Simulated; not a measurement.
# The cost of calculations on C10ClCo2O9Rh

C10ClCo2O9Rh has 23 atoms, and is taken here as neutral and with spin multiplicity 3, which need not be its ground state. A run at the B2PLYP/def2-SVP level (377 basis functions) finished in 18 min, on 8 threads of an AMD EPYC 7R43 (Zen 3).

Neighbour distances include: Rh–Co 2.62 to 2.94 Å, Co–Co 2.47 Å, Rh–C 1.92 to 2.01 Å, Co–C 1.79 to 1.96 Å. Single points, run with an electronic-structure code. Settings: unrestricted; core potential.
- PBE0-D4 (def2-TZVP, 756 functions): 8.3 min on 8 threads of an Intel Xeon Platinum 8375C (Ice Lake); energy −4393.26580 hartree
- B2PLYP (def2-SVP, 377 functions; 34 frozen orbitals): 18 min on 8 threads of an AMD EPYC 7R43 (Zen 3); energy −4391.54345 hartree

No cost ratio is given, since the runs differ in hardware and settings. ⟨S²⟩ of the unrestricted determinant reaches 2.99, against 2.00 for a pure spin state.

The B2PLYP/def2-SVP run was launched with `dft run input.yaml --threads 8 --pin off --max-ram 27840MiB --events-out events.jsonl --progress --plain --runs-dir runs`.

Each time is the wall time of a single run on a shared host, where other jobs can slow it. The times of the program are those of a development build of December 2026. Unless noted, its times include a search for a lower state from other starts. Results belong to these settings; their convergence is not shown here.
